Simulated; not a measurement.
# C2H8BNO2 at 2 levels of theory: results, times and hardware

C2H8BNO2 has 14 atoms, and is taken here with a charge of −1 and with spin multiplicity 2. A run at the PBE0/def2-SVPD level (190 basis functions) took 13 s, on 2 threads of an Intel Xeon at 2.7 GHz. Every run below took under a minute.

Neighbour distances include: C–N 1.45 Å, B–O 1.39 Å, B–N 1.42 Å, O–H 0.97 Å. Single point, computed with an electronic-structure code. Settings: def2-SVPD (190 functions); unrestricted; no search from other starts. PBE0 took 13 s on 2 threads of an Intel Xeon at 2.7 GHz. Result: energy −310.62793 hartree.

Another geometry was used too. Neighbour distances include: C–N 1.44 Å, B–O 1.37 to 1.38 Å, B–N 1.41 Å, O–H 0.96 Å. Single point with forces, computed with an electronic-structure code. Settings: def2-SVP (124 functions); unrestricted; scalar-relativistic. BLYP took 3.7 s on 4 threads of an Arm Neoverse V2. Result: energy −310.92535 hartree.

The PBE0/def2-SVPD run was launched with `dft run input.yaml --threads 2 --pin off --max-ram 4350MiB --events-out events.jsonl --progress --plain --runs-dir runs`.

Times are wall-clock times, each measured once on a shared host, where other jobs can slow it. The times of the program are those of a development build of December 2026. Unless noted, its times include a search for a lower state from other starts. The results hold for the settings shown, and need not be converged.
